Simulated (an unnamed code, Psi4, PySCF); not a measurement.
Timings for CdH2O2: CCSD(T) and more

CdH2O2 (SMILES [OH][Cd][OH]) has 5 atoms, and is taken here as neutral and with spin multiplicity 1. A run at the CCSD(T)/def2-TZVPP level (146 basis functions) finished in 11 s in the unnamed code, on 4 threads of an AMD EPYC 9R45 (Zen 5).

Neighbour distances: Cd–O 1.96 Å, O–H 0.96 Å. Single points, computed with the unnamed code. Each run used 4 threads of an AMD EPYC 9R45 (Zen 5).

Method      Basis                         Energy (hartree)  Correlation energy (hartree)  HOMO–LUMO gap (eV)  Dipole (D)  Wall time  Notes
BLYP-D4     def2-TZVPP (146 functions)    −319.44221        –                             4.11                –           0.45 s     core potential
revPBE-D4   def2-TZVPP (146 functions)    −319.50585        –                             4.21                –           0.35 s     core potential
B97M-V      def2-TZVPP (146 functions)    −319.43891        –                             4.67                –           1.4 s      core potential
r²SCAN-D4   def2-TZVPP (146 functions)    −319.47943        –                             4.79                1.88        0.90 s     core potential; also forces
HSE06-D4    def2-TZVPP (146 functions)    −319.31771        –                             5.93                –           0.60 s     core potential
PBE0-D4     def2-TZVPP (146 functions)    −319.32542        –                             6.71                –           0.50 s     core potential
r²SCANh-D4  def2-TZVPP (146 functions)    −319.45193        –                             5.73                –           0.86 s     core potential
PBE-QIDH    def2-TZVPP (146 functions)    −319.25853        –                             –                   –           1.0 s      2 frozen orbitals; core potential
MP2         ANO-RCC-VTZP (156 functions)  −5743.43503       −1.11328                      –                   –           5.0 s      16 frozen orbitals; also forces
RPA@PBE     def2-TZVPP (146 functions)    −319.46148        −1.69595                      –                   –           1.0 s      2 frozen orbitals; core potential
CCSD(T)     def2-TZVPP (146 functions)    −319.03817        −1.21926                      –                   –           11 s       2 frozen orbitals; core potential

At the same numerical settings on the same kind of machine, PBE-QIDH/def2-TZVPP took about 0.71 times as long as B97M-V/def2-TZVPP, RPA@PBE/def2-TZVPP about 0.71 times and CCSD(T)/def2-TZVPP about 7.8 times. A ratio under one can come from fewer iterations or a quieter host. No ratio to B97M-V/def2-TZVPP is drawn for the other higher levels, because of different settings or a very short run.

Another geometry was used too. Neighbour distances: Cd–O 1.91 to 1.93 Å, O–H 0.96 to 0.97 Å. Single points, run with Psi4 1.11.

Method   Basis                   Energy (hartree)  Correlation energy (hartree)  HOMO–LUMO gap (eV)  Dipole (D)  Hardware                                              Notes
B86bPBE  3-21G                   −78277.83185      –                             1.73                3.43        1 thread, AMD EPYC 7B13 (Zen 3)                       sfX2C
HF       3-21G                   −5589.82573       –                             10.03               5.90        1 thread, Intel Xeon Platinum 8581C (Emerald Rapids)  also forces
M05-2X   LANL2DZ (42 functions)  −199.45182        –                             6.99                5.36        1 thread, Intel Xeon 6975P-C (Granite Rapids)         density fitting; core potential; Cartesian functions
MP2      3-21G                   −5590.18711       −0.36138                      –                   –           1 thread, Intel Xeon 6975P-C (Granite Rapids)         16 frozen orbitals
CCSD     3-21G                   −5590.18902       −0.36329                      –                   –           1 thread, Intel Xeon 6975P-C (Granite Rapids)         16 frozen orbitals

No ratio to B86bPBE/3-21G is drawn for M05-2X/LANL2DZ, MP2/3-21G or CCSD/3-21G, since the runs differ in hardware and settings. MP2/3-21G gives 99 % of the correlation energy of CCSD/3-21G.

Neighbour distances: Cd–O 1.96 Å, O–H 0.96 Å. Single points, computed with PySCF 2.14.0. Settings: def2-TZVPP (146 functions); core potential. Hardware for each run: 1 thread of an AMD EPYC 9R45 (Zen 5).

Method     Energy (hartree)  Correlation energy (hartree)  HOMO–LUMO gap (eV)  Notes
PBE-D4     −319.34449        –                             3.92
r²SCAN-D4  −319.47877        –                             4.53
B3LYP-D4   −319.55548        –                             5.85
B2PLYP     −319.31761        –                             –                   2 frozen orbitals
MP2        −319.03214        −1.21328                      –                   2 frozen orbitals

No ratio to PBE-D4 is drawn for the higher levels, since the runs differ in settings.

The CCSD(T)/def2-TZVPP run was launched with:
    dft run in.yaml --threads 4 --pin off --events-out ev --progress --plain --max-ram 10444MiB

Each time is the wall time of a single run on a host shared with other jobs, which makes it rough. The unnamed code was a development build of December 2026, and later builds may differ in speed. Unless noted, its times include a search for a lower state from other starts. Results belong to these settings; their convergence is not shown here.
